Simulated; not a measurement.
# Timings for ReCdO3: PBE and r²SCAN

The system is a crystal of composition ReCdO3. A run at the r²SCAN level (5 atoms, 10×10×10 k mesh) needed 31 s, on 1 thread of an Intel Xeon at 2.5 GHz (Skylake/Cascade Lake). Every run below took under a minute.

Cell: 5 atoms, space group Pm-3m, edges of 3.933 Å, angles of 90°, 12.17 Å³ per atom. Single points with forces, stress and fields on a grid, run with an electronic-structure code. Settings: a 10×10×10 k mesh; no spin polarisation. Each one ran with 1 thread of an Intel Xeon at 2.5 GHz (Skylake/Cascade Lake).

| Method | Basis | Gap (eV) | Pressure (GPa) | Wall time | Notes |
| --- | --- | --- | --- | --- | --- |
| PBE+U | PAW, 420 eV | none | 1.0 | 31 s | U = 4 eV on Re |
| r²SCAN | PAW, 500 eV | none | −5.6 | 31 s |  |

No cost ratio is given, since the runs differ in settings.

The r²SCAN run was launched with `dft run input.yaml --threads 1 --pin off --max-ram 2560MiB --backend cpu --events-out ev --progress --plain --runs-dir out`.

Times are wall-clock times, each measured once on a host shared with other jobs, which makes it rough. The program was a development build of December 2026, and later builds may differ in speed. The results hold for the settings shown, and need not be converged.
